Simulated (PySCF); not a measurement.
The cost of calculations on BSiH3SF2

BSiH3SF2 (SMILES FB(F)[SiH2]S) has 8 atoms, and is taken here as neutral and with spin multiplicity 1. An NMR calculation at the B3LYP/pcSseg-2 level (236 basis functions) finished in 15 s in PySCF, on 1 thread of an AMD EPYC 7R43 (Zen 3). Every run below took under a minute.

Neighbour distances include: Si–S 2.15 Å, B–Si 2.03 Å, B–F 1.32 Å, S–H 1.35 Å. NMR calculations, run with PySCF 2.14.0 (with in-house routines). Settings: pcSseg-2 (236 functions); density fitting. Hardware for each run: 1 thread of an AMD EPYC 7R43 (Zen 3).

Method  Mean H shielding (ppm)  HOMO–LUMO gap (eV)  Wall time
OPBE    27.99                   4.26                25 s
PBE     27.95                   4.09                25 s
B3LYP   28.29                   5.80                15 s
PBE0    28.07                   6.25                16 s
WP04    28.92                   5.37                16 s

With matching settings and hardware, PBE0 took about 0.63 times as long as PBE. A ratio under one can come from fewer iterations or a quieter host.

Times are wall-clock times, each measured once on a shared host, where other jobs can slow it. The results hold for the settings shown, and need not be converged.
